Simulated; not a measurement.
# CH4AlGeIn: results and run times by method

CH4AlGeIn has 8 atoms, and is taken here as neutral and with spin multiplicity 1. A run at the r²SCAN-D4/def2-SVP level (110 basis functions) needed 2.6 s, on 2 threads of an Arm Neoverse V1. Every run below took under ten seconds.

Neighbour distances include: In–Al 2.93 Å, Ge–C 1.81 Å, Al–C 1.96 Å, In–H 1.99 Å. Single points, run with an electronic-structure code. Each one ran with 2 threads of an Arm Neoverse V1.

| Method | Basis | Energy (hartree) | Wall time | Notes |
| --- | --- | --- | --- | --- |
| r²SCAN-D4 | def2-SVP (110 functions) | −2549.63411 | 2.6 s | no search from other starts; core potential |
| HF | STO-3G (63 functions) | −8013.18981 | 0.72 s |  |

No cost ratio is given, since the runs differ in settings.

The r²SCAN-D4/def2-SVP run was launched with `dft run input.yaml --threads 2 --pin off --max-ram 4350MiB --events-out events.jsonl --progress --plain --runs-dir runs`.

Each time is the wall time of a single run on a host shared with other jobs, which makes it rough. The times of the program are those of a development build of December 2026. Unless noted, its times include a search for a lower state from other starts. Results belong to these settings; their convergence is not shown here.
